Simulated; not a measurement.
# CH7BInN: results and run times by method

CH7BInN has 11 atoms, and is taken here as neutral and with spin multiplicity 1. A run at the CCSD(T)/def2-SVP level (103 basis functions) finished in 8.4 s, on 2 threads of an Arm Neoverse V2.

Neighbour distances include: In–N 2.39 Å, In–B 2.55 Å, C–N 1.46 Å, B–N 1.56 Å. Single points, run with an electronic-structure code. Settings: core potential. Each one ran with 2 threads of an Arm Neoverse V2.
- PBE0 (def2-TZVPD, 230 functions; also forces): 7.2 s; energy −311.98377 hartree, HOMO–LUMO gap 5.25 eV, dipole 3.15 D
- MP2 (def2-TZVPP, 241 functions; 7 frozen orbitals): 5.1 s; energy −311.16485 hartree, correlation energy −0.80787 hartree
- CCSD(T) (def2-SVP, 103 functions; 7 frozen orbitals): 8.4 s; energy −310.79486 hartree, correlation energy −0.57610 hartree

No ratio to PBE0/def2-TZVPD is drawn for MP2/def2-TZVPP or CCSD(T)/def2-SVP, since the runs differ in settings.

Another geometry was used too. Neighbour distances include: In–N 2.33 Å, In–B 2.67 Å, C–N 1.46 Å, B–N 1.59 Å. Single point, computed with an electronic-structure code. Settings: def2-SVP (103 functions); no search from other starts; core potential. r²SCAN-D4 took 1.8 s on 2 threads of an Arm Neoverse V2. Result: energy −311.98571 hartree.

The CCSD(T)/def2-SVP run was launched with `dft run input.yaml --threads 2 --pin off --max-ram 4350MiB --events-out events.jsonl --progress --plain --runs-dir runs`.

Each time is the wall time of a single run on a host shared with other jobs, which makes it rough. The program was a development build of December 2026, and later builds may differ in speed. Unless noted, its times include a search for a lower state from other starts. Results belong to these settings; their convergence is not shown here.
